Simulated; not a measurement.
# CH3BFS: results and run times by method

CH3BFS has 7 atoms, and is taken here as neutral and with spin multiplicity 2. A run at the r²SCAN-D4/def2-SVP level (75 basis functions) needed 5.1 s, on 1 thread of an Intel Xeon at 2.5 GHz (Skylake/Cascade Lake). Every run below took under ten seconds.

Neighbour distances: B–S 1.63 Å, B–C 1.53 Å, C–H 1.09 Å. No bond of normal length joins CH3BS and F, which come within 2.05 Å. Single points, computed with an electronic-structure code. Settings: unrestricted. Hardware for each run: 1 thread of an Intel Xeon at 2.5 GHz (Skylake/Cascade Lake).

| Method | Basis | Energy (hartree) | Wall time | Notes |
| --- | --- | --- | --- | --- |
| r²SCAN-D4 | def2-SVP (75 functions) | −562.37849 | 5.1 s | no search from other starts |
| HF | STO-3G (27 functions) | −554.67602 | 1.5 s |  |

No cost ratio is given, since the runs differ in settings. ⟨S²⟩ of the unrestricted determinant reaches 0.91, against 0.75 for a pure spin state.

The r²SCAN-D4/def2-SVP run was launched with `dft run input.yaml --threads 1 --pin off --max-ram 2610MiB --events-out events.jsonl --progress --plain --runs-dir runs`.

Each time is the wall time of a single run on a shared host, where other jobs can slow it. The program was a development build of December 2026, and later builds may differ in speed. Unless noted, its times include a search for a lower state from other starts. Results belong to these settings; their convergence is not shown here.
